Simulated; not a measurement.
# SnSi2H7F: results and run times by method

SnSi2H7F (SMILES F[SiH]=[SnH2].[SiH4]) has 11 atoms, and is taken here as neutral and with spin multiplicity 1. A run at the r²SCAN-D4/def2-SVP level (111 basis functions) needed 1.3 s, on 2 threads of an Intel Xeon 6975P-C (Granite Rapids). Every run below took under ten seconds.

Neighbour distances: Sn–Si 2.56 Å, Si–F 1.61 Å, Sn–H 1.79 to 1.82 Å, Si–H 1.46 to 1.47 Å. No bond of normal length joins SnSiH3F and SiH4, which come within 3.02 Å. Single points, computed with an electronic-structure code. Each one ran with 2 threads of an Intel Xeon 6975P-C (Granite Rapids).

| Method | Basis | Energy (hartree) | HOMO–LUMO gap (eV) | Wall time | Notes |
| --- | --- | --- | --- | --- | --- |
| r²SCAN-D4 | def2-SVP (111 functions) | −897.00230 | 2.27 | 1.3 s | no search from other starts; core potential |
| HF | STO-3G (57 functions) | −6636.49613 | – | 0.38 s |  |

No ratio is drawn from the two times, since the runs differ in settings.

The r²SCAN-D4/def2-SVP run was launched with `dft run input.yaml --threads 2 --pin off --max-ram 4350MiB --events-out events.jsonl --progress --plain --runs-dir runs`.

Times are wall-clock times, each measured once on a shared host, where other jobs can slow it. The times of the program are those of a development build of December 2026. Unless noted, its times include a search for a lower state from other starts. The results hold for the settings shown, and need not be converged.
